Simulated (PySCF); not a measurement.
# How long does PBE0 take for C7H5NO2?

C7H5NO2 (SMILES O=CC#CC#CCNC=O) has 15 atoms, and is taken here as neutral and with spin multiplicity 1. An NMR calculation at the PBE0/IGLO-II level (250 basis functions) finished in 56 s in PySCF, on 1 thread of an Arm Neoverse N1. Every run below took under a minute.

Neighbour distances include: C–O 1.20 Å, C–N 1.35 to 1.45 Å, C–C 1.21 to 1.44 Å, N–H 1.01 Å. NMR calculations, run with PySCF 2.14.0 (with in-house routines). Settings: density fitting. Hardware for each run: 1 thread of an Arm Neoverse N1.

| Method | Basis | Mean C shielding (ppm) | Mean H shielding (ppm) | HOMO–LUMO gap (eV) | Wall time | Notes |
| --- | --- | --- | --- | --- | --- | --- |
| KT2 | STO-3G (55 functions) | 163.2 | 27.49 | 2.51 | 19 s | also field gradients and a triplet excitation |
| PBE0 | IGLO-II (250 functions) | 89.3 | 25.84 | 5.15 | 56 s |  |

No ratio is drawn from the two times, since the runs differ in settings.

Times are wall-clock times, each measured once on a host shared with other jobs, which makes it rough. Results belong to these settings; their convergence is not shown here.
